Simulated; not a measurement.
# Au13H12: results and run times by method

Au13H12 has 25 atoms, and is taken here with a charge of +2 and with spin multiplicity 2. A run at the PBE-QIDH/def2-TZVP level (592 basis functions) needed 29 s, on one NVIDIA H100 GPU and 2 threads of an AMD EPYC 7R13 (Zen 3), building on an earlier run. Every run below took under a minute.

Neighbour distances: Au–Au 2.66 to 3.31 Å, Au–H 1.59 to 1.97 Å. Single points, computed with an electronic-structure code. Settings: def2-TZVP (592 functions); unrestricted; no search from other starts; density fitting; core potential. Each one ran with one NVIDIA H100 GPU and 2 threads of an AMD EPYC 7R13 (Zen 3).

| Method | Energy (hartree) | Wall time | Notes |
| --- | --- | --- | --- |
| PBE-D4 | −1772.16306 | 17 s | started from an earlier run |
| PBE0-D4 | −1771.51000 | 23 s |  |
| PBE-QIDH | −1769.02088 | 29 s | no frozen orbitals; started from an earlier run |

No ratio to PBE-D4 is drawn for PBE0-D4 or PBE-QIDH, because of different settings or a start from an earlier run.

The PBE-QIDH run was launched with `dft run in.yaml --threads 2 --pin off --events-out ev --progress --plain --max-ram 32768MiB --backend cuda --devices 0, --max-vram 18GiB`.

Each time is the wall time of a single run on a host shared with other jobs, which makes it rough. Other jobs may have used the GPU too. The times of the program are those of a development build of December 2026. The results hold for the settings shown, and need not be converged.
